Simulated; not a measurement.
# How long does CCSD(T) take for C2H3Si2?

C2H3Si2 (SMILES C1=[Si]2C[Si-]12) has 7 atoms, and is taken here with a charge of −1 and with spin multiplicity 1. A run at the CCSD(T)/def2-SVPD level (112 basis functions) finished in 11 s, on 2 threads of an Intel Xeon at 2.5 GHz (Skylake/Cascade Lake). Every run below took under a minute.

Neighbour distances: Si–Si 2.60 Å, Si–C 1.82 to 1.96 Å, C–H 1.10 Å. Single points, run with an electronic-structure code. Hardware for each run: 2 threads of an Intel Xeon at 2.5 GHz (Skylake/Cascade Lake).
- PBE0 (def2-TZVPD, 187 functions; also forces): 9.0 s; energy −656.66948 hartree, HOMO–LUMO gap 3.25 eV
- MP2 (def2-TZVPPD, 221 functions; 12 frozen orbitals): 12 s; energy −655.88025 hartree, correlation energy −0.56303 hartree
- CCSD(T) (def2-SVPD, 112 functions; 12 frozen orbitals): 11 s; energy −655.57505 hartree, correlation energy −0.54219 hartree

No ratio to PBE0/def2-TZVPD is drawn for MP2/def2-TZVPPD or CCSD(T)/def2-SVPD, since the runs differ in settings.

The CCSD(T)/def2-SVPD run was launched with `dft run input.yaml --threads 2 --pin off --max-ram 4350MiB --events-out events.jsonl --progress --plain --runs-dir runs`.

Times are wall-clock times, each measured once on a host shared with other jobs, which makes it rough. The program was a development build of December 2026, and later builds may differ in speed. Unless noted, its times include a search for a lower state from other starts. The results hold for the settings shown, and need not be converged.
